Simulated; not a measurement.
How long does CCSDT(Q) take for Si2P?

Si2P has 3 atoms, and is taken here with a charge of +1 and with spin multiplicity 1. A run at the CCSDT(Q)/cc-pVTZ level (102 basis functions) finished in 19 s, on one NVIDIA H100 GPU and 2 threads of an AMD EPYC 7R13 (Zen 3). Every run below took under a minute.

Neighbour distances: Si–P 2.10 Å. Single points, computed with an electronic-structure code.

Method    Basis                       Energy (hartree)  Correlation energy (hartree)  HOMO–LUMO gap (eV)  Wall time  Hardware                                            Notes
LDA       cc-pVDZ (54 functions)      −916.42841        –                             –                   0.36 s     1 thread, AMD EPYC 9R45 (Zen 5)
PBE       cc-pVDZ (54 functions)      −919.55027        –                             2.55                0.57 s     1 thread, AMD EPYC 9R45 (Zen 5)
r²SCAN    cc-pVDZ (54 functions)      −919.90552        –                             –                   1.4 s      1 thread, AMD EPYC 9R45 (Zen 5)                     also forces
HF        cc-pVDZ (54 functions)      −918.28057        –                             –                   0.99 s     1 thread, AMD EPYC 9R45 (Zen 5)                     unrestricted
B3LYP     cc-pVDZ (54 functions)      −920.04647        –                             –                   0.73 s     1 thread, AMD EPYC 9R45 (Zen 5)
HSE06     cc-pVDZ (54 functions)      −919.60007        –                             –                   0.84 s     1 thread, AMD EPYC 9R45 (Zen 5)
PBE0      cc-pVDZ (54 functions)      −919.61830        –                             4.18                0.91 s     1 thread, AMD EPYC 9R45 (Zen 5)                     also forces
B2PLYP    cc-pVDZ (54 functions)      −919.62100        –                             –                   1.1 s      1 thread, AMD EPYC 9R45 (Zen 5)                     15 frozen orbitals
MP2       cc-pVDZ (54 functions)      −918.53194        −0.25137                      –                   0.87 s     1 thread, AMD EPYC 9R45 (Zen 5)                     15 frozen orbitals
RPA@PBE   cc-pVDZ (54 functions)      −918.70716        −0.45920                      –                   0.87 s     1 thread, AMD EPYC 9R45 (Zen 5)                     15 frozen orbitals
CCSD(T)   cc-pVDZ (54 functions)      −918.58357        −0.30300                      –                   1.1 s      1 thread, AMD EPYC 9R45 (Zen 5)                     15 frozen orbitals; also forces
CCSD(T)   def2-QZVPP (210 functions)  −918.70565        −0.38318                      –                   21 s       1 thread, Arm Neoverse V1                           15 frozen orbitals
BCCD(T)   cc-pVDZ (54 functions)      −918.58391        −0.30334                      –                   1.0 s      1 thread, AMD EPYC 9R45 (Zen 5)                     15 frozen orbitals
CCSDT(Q)  cc-pVDZ (54 functions)      −918.58758        −0.30701                      –                   6.5 s      1 thread, AMD EPYC 9R45 (Zen 5)                     15 frozen orbitals
CCSDT(Q)  cc-pVTZ (102 functions)     −918.67854        −0.36690                      –                   19 s       1 × NVIDIA H100 + 2 threads, AMD EPYC 7R13 (Zen 3)  15 frozen orbitals

With matching settings and hardware, BCCD(T)/cc-pVDZ took about as long as B2PLYP/cc-pVDZ, and CCSDT(Q)/cc-pVDZ about 6.2 times as long. No ratio to B2PLYP/cc-pVDZ is drawn for the other higher levels, because of different hardware or settings or a very short run. CCSDT(Q)/cc-pVDZ lies 4.01 millihartree below CCSD(T)/cc-pVDZ. A busy host probably lengthened the run of CCSDT(Q)/cc-pVTZ.

The CCSDT(Q)/cc-pVTZ run was launched with:
    dft run in.yaml --threads 2 --pin off --events-out ev --progress --plain --max-ram 24576MiB --backend cuda --devices 0, --max-vram 18GiB

Times are wall-clock times, each measured once on a host shared with other jobs, which makes it rough. Other jobs may have used the GPU too. The program was a development build of December 2026, and later builds may differ in speed. Unless noted, its times include a search for a lower state from other starts. The results hold for the settings shown, and need not be converged.
